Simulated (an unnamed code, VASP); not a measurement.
# ScSi3 at 2 levels of theory: results, times and hardware

The system is a crystal of composition ScSi3. A run at the HSE06 level (8 atoms, 2×2×3 k mesh) needed 8.8 min in VASP, with 1 MPI rank on an AMD EPYC 7R13 (Zen 3).

Cell: 8 atoms, space group P6_3/mmc, edges of 5.700, 5.700 and 4.370 Å, angles of 90°, 90° and 60°, 15.37 Å³ per atom. Single point with forces, stress and fields on a grid, computed with the unnamed code. Settings: plane waves to 500 eV with PAW; a 4×4×4 k mesh; no spin polarisation; r²SCAN. Result: no gap, pressure 1.7 GPa, largest force 1.137 eV/Å.

The forces show that the atoms are well away from equilibrium.

Another cell: 8 atoms, space group P6_3/mmc, edges of 5.547, 5.547 and 4.147 Å, angles of 90°, 90° and 120°, 13.81 Å³ per atom. Single point with forces and stress, computed with VASP 6.6.1. Settings: plane waves to 400 eV with PAW (Sc_sv, Si); a 2×2×3 k mesh; no spin polarisation. HSE06 took 8.8 min with 1 MPI rank on an AMD EPYC 7R13 (Zen 3). Result: no gap, pressure 16.2 GPa, largest force 1.642 eV/Å.

The forces show that the atoms are well away from equilibrium. The time of HSE06 includes a first step with PBE, which took 12 s.

Each step of the HSE06 run was launched with `mpirun -np 1 vasp_std > vasp.out`.

Each time is the wall time of a single run on a shared host, where other jobs can slow it. The 2×2×3 mesh is coarse, and a denser one would cost more. Results belong to these settings; their convergence is not shown here.
